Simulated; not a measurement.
# Timings for W17MoSe36: PBE, HSE06 and more

The system is a supercell of composition W17MoSe36. A run at the HSE06 level (54 atoms, 1×1×1 shifted k mesh) needed 45 s, on one NVIDIA H100 GPU and 2 threads of an AMD EPYC 7R13 (Zen 3), building on an earlier run. Every run below took under a minute.

Cell: 54 atoms, edges of 9.750, 9.750 and 12.826 Å, angles of 90°, 90° and 120°, 19.55 Å³ per atom. Single points with forces, run with an electronic-structure code. Settings: a 1×1×1 shifted k mesh; no spin polarisation. Hardware for each run: one NVIDIA H100 GPU and 2 threads of an AMD EPYC 7R13 (Zen 3).
- LDA (plane waves to 420 eV with PAW (an earlier set)): 8.7 s; gap 1.59 eV, largest force 0.494 eV/Å
- PBE (plane waves to 550 eV with PAW (an earlier set)): 6.8 s; gap 1.64 eV, largest force 0.027 eV/Å
- r²SCAN (plane waves to 500 eV with PAW (an earlier set)): 14 s; gap 1.79 eV, largest force 0.381 eV/Å
- HSE06 (plane waves to 420 eV with PAW (an earlier set); started from an earlier run; also populations and analysis of states): 45 s; largest force 0.576 eV/Å

No ratio to PBE is drawn for r²SCAN or HSE06, since the runs differ in settings. At one k point in this cell, the results of HSE06 may be off.

Times are wall-clock times, each measured once on a host shared with other jobs, which makes it rough. Other jobs may have used the GPU too. The program was a development build of December 2026, and later builds may differ in speed. Gaps lie between the cell's highest filled and lowest empty level on the k mesh. The 1×1×1 mesh is coarse, and a denser one would cost more. Results belong to these settings; their convergence is not shown here.
